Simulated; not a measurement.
# Timings for Sc2GaN3: PBE and r²SCAN

The system is a crystal of composition Sc2GaN3. A run at the r²SCAN level (6 atoms, 12×12×4 k mesh) needed 20 s, on 1 thread of an Arm Neoverse V1. Every run below took under five minutes.

Cell: 6 atoms, space group P-3m1, edges of 3.156, 3.156 and 7.576 Å, angles of 90°, 90° and 120°, 10.89 Å³ per atom. Single points with forces and stress, computed with an electronic-structure code. Settings: a 12×12×4 k mesh; no spin polarisation. Each run used 1 thread of an Arm Neoverse V1.

| Method | Basis | Gap (eV) | Pressure (GPa) | Largest force (eV/Å) | Wall time | Notes |
| --- | --- | --- | --- | --- | --- | --- |
| PBE | PAW, 420 eV | 0.84 | 0.0 | 0.004 | 77 s | also bands on a path, DOS, Bader charges and populations |
| r²SCAN | PAW, 500 eV | 1.22 | −3.7 | 0.165 | 20 s |  |

No cost ratio is given, since the runs differ in settings.

The r²SCAN run was launched with `dft run input.yaml --threads 1 --pin off --max-ram 2560MiB --backend cpu --events-out ev --progress --plain --runs-dir out`.

Times are wall-clock times, each measured once on a host shared with other jobs, which makes it rough. The times of the program are those of a development build of December 2026. Gaps are read on the k mesh, which can miss the band edges. Results belong to these settings; their convergence is not shown here.
